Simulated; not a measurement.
# Timings for C2H6BFOSi: PBE, CCSD(T) and more

C2H6BFOSi (SMILES BO[SiH](F)C=C) has 12 atoms, and is taken here as neutral and with spin multiplicity 1. A run at the CCSD(T)/def2-TZVPP level (281 basis functions) finished in 4.6 min, on 4 threads of an Arm Neoverse V1. Every run below took under five minutes.

Neighbour distances include: Si–F 1.59 Å, Si–O 1.65 Å, Si–C 1.84 Å, B–O 1.35 Å. Single points, computed with an electronic-structure code. Hardware for each run: 4 threads of an Arm Neoverse V1.

| Method | Basis | Energy (hartree) | Correlation energy (hartree) | HOMO–LUMO gap (eV) | Dipole (D) | Wall time | Notes |
| --- | --- | --- | --- | --- | --- | --- | --- |
| PBE-D4 | def2-TZVPP (281 functions) | −569.00627 | – | 4.99 | 2.11 | 2.9 s | also forces |
| r²SCAN-D4 | def2-TZVPP (281 functions) | −569.31496 | – | 5.59 | 2.11 | 5.5 s | also forces |
| B3LYP-D4 | def2-TZVPP (281 functions) | −569.53380 | – | 7.07 | 2.13 | 5.5 s | also forces |
| PBE0-D4 | def2-TZVPP (281 functions) | −569.05407 | – | 7.50 | – | 3.3 s |  |
| ωB97X-V | def2-TZVPP (281 functions) | −569.35138 | – | 12.18 | – | 9.0 s |  |
| B2PLYP | def2-TZVPP (281 functions) | −569.17059 | – | – | – | 6.5 s | 10 frozen orbitals |
| MP2 | def2-QZVPP (535 functions) | −568.54424 | −1.09694 | – | – | 28 s | 10 frozen orbitals |
| CCSD(T) | def2-TZVPP (281 functions) | −568.52221 | −1.09804 | – | – | 4.6 min | 10 frozen orbitals |

With matching settings and hardware, r²SCAN-D4/def2-TZVPP took about 1.9 times as long as PBE-D4/def2-TZVPP, and B3LYP-D4/def2-TZVPP about 1.9 times. No ratio to PBE-D4/def2-TZVPP is drawn for the other higher levels, since the runs differ in settings.

The CCSD(T)/def2-TZVPP run was launched with `dft run in.yaml --threads 4 --pin off --events-out ev --progress --plain --max-ram 10444MiB`.

Times are wall-clock times, each measured once on a host shared with other jobs, which makes it rough. The program was a development build of December 2026, and later builds may differ in speed. Unless noted, its times include a search for a lower state from other starts. Results belong to these settings; their convergence is not shown here.
